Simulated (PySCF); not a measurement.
How long does CAM-B3LYP take for CHNPr?

CHNPr has 4 atoms, and is taken here with a charge of +3 and with spin multiplicity 1. A run at the CAM-B3LYP level (66 basis functions) finished in 2.4 s in PySCF, on 2 threads of an Arm Neoverse V1, building on an earlier run.

Neighbour distances: Pr–N 2.32 Å, Pr–C 3.49 Å, C–N 1.16 Å, C–H 1.11 Å. Single points with forces, run with PySCF 2.14.0. Settings: Pr lcecp-1-SVP with ECP48, N def2-SVP, C def2-SVP, H def2-SVP (66 functions); density fitting; 2 f electrons in the core, outside the multiplicity; started from an earlier run. Hardware for each run: 2 threads of an Arm Neoverse V1.

Method     Energy (hartree)  HOMO–LUMO gap (eV)  Wall time
BLYP       −124.91065        4.67                2.1 s
CAM-B3LYP  −124.87308        9.52                2.4 s

No cost ratio is given, because of a start from an earlier run.

The CAM-B3LYP run was launched with:
    OMP_NUM_THREADS=2 python run.py

Times are wall-clock times, each measured once on a host shared with other jobs, which makes it rough. Results belong to these settings; their convergence is not shown here.
